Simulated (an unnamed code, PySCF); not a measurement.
# Timings for C3H9B2N: r²SCAN, PBE0 and more

C3H9B2N (SMILES BN(B)C1CC1) has 15 atoms, and is taken here as neutral and with spin multiplicity 1. An NMR calculation at the PBE0/pcSseg-1 level (147 basis functions) finished in PySCF.

Neighbour distances include: C–N 1.45 Å, C–C 1.50 Å, B–N 1.41 Å, C–H 1.08 to 1.09 Å. Single points, computed with the unnamed code. Hardware for each run: 2 threads of an Intel Xeon at 2.7 GHz.

| Method | Basis | Energy (hartree) | Wall time | Notes |
| --- | --- | --- | --- | --- |
| r²SCAN-D4 | def2-SVP (129 functions) | −223.87414 | 3.3 s | no search from other starts |
| HF | STO-3G (39 functions) | −219.97714 | 0.41 s |  |

No cost ratio is given, since the runs differ in settings.

Another geometry was used too. Neighbour distances include: C–N 1.45 Å, B–N 1.41 Å, C–C 1.50 Å, C–H 1.08 to 1.09 Å. NMR calculation with field gradients, computed with PySCF 2.14.0 (with in-house routines). Settings: pcSseg-1 (147 functions); density fitting; PBE0. Result: mean C shielding 164.9 ppm, mean H shielding 28.46 ppm, HOMO–LUMO gap 7.04 eV.

The r²SCAN-D4/def2-SVP run was launched with `dft run input.yaml --threads 2 --pin off --max-ram 4350MiB --events-out events.jsonl --progress --plain --runs-dir runs`.

Times are wall-clock times, each measured once on a shared host, where other jobs can slow it. The times of the unnamed code are those of a development build of December 2026. Unless noted, its times include a search for a lower state from other starts. The results hold for the settings shown, and need not be converged.
